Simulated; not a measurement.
# What HF and r²SCAN cost for CH2InSi

CH2InSi (SMILES [SiH]=[CH][In]) has 5 atoms, and is taken here as neutral and with spin multiplicity 2. A run at the r²SCAN-D4/def2-SVP level (68 basis functions) took 12 s, on 1 thread of an Intel Xeon at 2.5 GHz (Skylake/Cascade Lake).

Neighbour distances: In–C 2.30 Å, Si–C 1.78 Å, Si–H 1.51 Å, C–H 1.10 Å. Single points, run with an electronic-structure code. Settings: unrestricted. Each run used 1 thread of an Intel Xeon at 2.5 GHz (Skylake/Cascade Lake).

| Method | Basis | Energy (hartree) | Wall time | Notes |
| --- | --- | --- | --- | --- |
| r²SCAN-D4 | def2-SVP (68 functions) | −518.72660 | 12 s | no search from other starts; core potential |
| HF | STO-3G (43 functions) | −6006.87437 | 18 s |  |

No ratio is drawn from the two times, since the runs differ in settings. ⟨S²⟩ of the unrestricted determinant reaches 1.17, against 0.75 for a pure spin state. A busy host probably lengthened the runs of r²SCAN-D4/def2-SVP and HF/STO-3G.

The r²SCAN-D4/def2-SVP run was launched with `dft run input.yaml --threads 1 --pin off --max-ram 2610MiB --events-out events.jsonl --progress --plain --runs-dir runs`.

Times are wall-clock times, each measured once on a shared host, where other jobs can slow it. The program was a development build of December 2026, and later builds may differ in speed. Unless noted, its times include a search for a lower state from other starts. The results hold for the settings shown, and need not be converged.
